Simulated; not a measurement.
# How long does PBE0 take for Ba2Se?

Ba2Se has 3 atoms, and is taken here with a charge of −1 and with spin multiplicity 2. A run at the PBE0-D4/def2-TZVPD level (137 basis functions) needed 33 s, on 4 threads of an Arm Neoverse V1. Every run below took under a minute.

Neighbour distances: Ba–Ba 4.02 Å, Ba–Se 2.89 Å. Single points, run with an electronic-structure code. Settings: def2-TZVPD (137 functions); unrestricted; core potential. Each one ran with 4 threads of an Arm Neoverse V1.
- PBE-D4 (no search from other starts; started from an earlier run): 4.2 s; energy −2452.32839 hartree
- r²SCAN-D4 (no search from other starts; started from an earlier run): 20 s; energy −2452.65371 hartree
- PBE0-D4: 33 s; energy −2452.36261 hartree

No ratio to PBE-D4 is drawn for r²SCAN-D4 or PBE0-D4, because of different settings or a start from an earlier run. The highest filled level lies above zero in at least one run, where the extra charge is then held only by the finite basis. ⟨S²⟩ of the unrestricted determinant reaches 0.99, against 0.75 for a pure spin state.

The PBE0-D4 run was launched with `dft run in.yaml --threads 4 --pin off --events-out ev --progress --plain --max-ram 3916MiB`.

Times are wall-clock times, each measured once on a shared host, where other jobs can slow it. The times of the program are those of a development build of December 2026. Unless noted, its times include a search for a lower state from other starts. The results hold for the settings shown, and need not be converged.
